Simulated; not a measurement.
# CoGe at 10 levels of theory: results, times and hardware

CoGe has 2 atoms, and is taken here with a charge of +1 and with spin multiplicity 3, which need not be its ground state. A run at the CCSD(T)/def2-QZVPP level (189 basis functions) needed 46 s, on one NVIDIA H100 GPU and 2 threads of an AMD EPYC 7R13 (Zen 3). Every run below took under five minutes.

Neighbour distances: Co–Ge 2.24 Å. Single points, computed with an electronic-structure code.

| Method | Basis | Energy (hartree) | Correlation energy (hartree) | Wall time | Hardware | Notes |
| --- | --- | --- | --- | --- | --- | --- |
| LDA | def2-SVP (63 functions) | −3453.28689 | – | 11 s | 1 thread, Arm Neoverse V2 | unrestricted |
| PBE | def2-SVP (63 functions) | −3458.46822 | – | 24 s | 1 thread, Arm Neoverse V2 | unrestricted |
| r²SCAN | def2-SVP (63 functions) | −3458.98633 | – | 64 s | 1 thread, Arm Neoverse V2 | unrestricted |
| HF | def2-SVP (63 functions) | −3456.02993 | – | 37 s | 1 thread, Arm Neoverse V2 | unrestricted |
| B3LYP | def2-SVP (63 functions) | −3459.08941 | – | 7.5 s | 1 thread, Arm Neoverse V2 | unrestricted |
| HSE06 | def2-SVP (63 functions) | −3458.50256 | – | 9.5 s | 1 thread, Arm Neoverse V2 | unrestricted |
| PBE0 | def2-SVP (63 functions) | −3458.50631 | – | 8.5 s | 1 thread, Arm Neoverse V2 | unrestricted |
| B2PLYP | def2-SVP (63 functions) | −3458.25786 | – | 80 s | 1 thread, Arm Neoverse V2 | 23 frozen orbitals; unrestricted |
| RPA@PBE | def2-SVP (63 functions) | −3456.39195 | −0.54626 | 24 s | 1 thread, Arm Neoverse V2 | 23 frozen orbitals; unrestricted |
| CCSD(T) | def2-TZVPP (112 functions) | −3456.84843 | −0.42250 | 36 s | 1 × NVIDIA H100 + 2 threads, AMD EPYC 7R13 (Zen 3) | 23 frozen orbitals; restricted open-shell |
| CCSD(T) | def2-QZVPP (189 functions) | −3456.94181 | −0.44612 | 46 s | 1 × NVIDIA H100 + 2 threads, AMD EPYC 7R13 (Zen 3) | 23 frozen orbitals; restricted open-shell |

No ratio to PBE/def2-SVP is drawn for the higher levels, because of different hardware or settings or searches for a lower state. ⟨S²⟩ of the unrestricted determinant reaches 3.35, against 2.00 for a pure spin state. The T1 diagnostic reaches 0.092, so coupled cluster is less dependable here than usual.

Another geometry was used too. Neighbour distances: Co–Ge 2.10 Å. Single points, computed with an electronic-structure code. Settings: unrestricted.

| Method | Basis | Energy (hartree) | Correlation energy (hartree) | Wall time | Hardware | Notes |
| --- | --- | --- | --- | --- | --- | --- |
| PBE | def2-SVP (63 functions) | −3458.46628 | – | 14 s | 1 thread, AMD EPYC 7R13 (Zen 3) |  |
| RPA@PBE | def2-TZVPP (112 functions) | −3456.98943 | −0.73003 | 21 s | 1 × NVIDIA H100 + 2 threads, AMD EPYC 7R13 (Zen 3) | 23 frozen orbitals |

No ratio is drawn from the two times, since the runs differ in hardware and settings.

The CCSD(T)/def2-QZVPP run was launched with `dft run in.yaml --threads 2 --pin off --events-out ev --progress --plain --max-ram 15360MiB --backend cuda --devices 0, --max-vram 18GiB`.

Times are wall-clock times, each measured once on a shared host, where other jobs can slow it. Other jobs may have used the GPU too. The program was a development build of December 2026, and later builds may differ in speed. Unless noted, its times include a search for a lower state from other starts. Results belong to these settings; their convergence is not shown here.
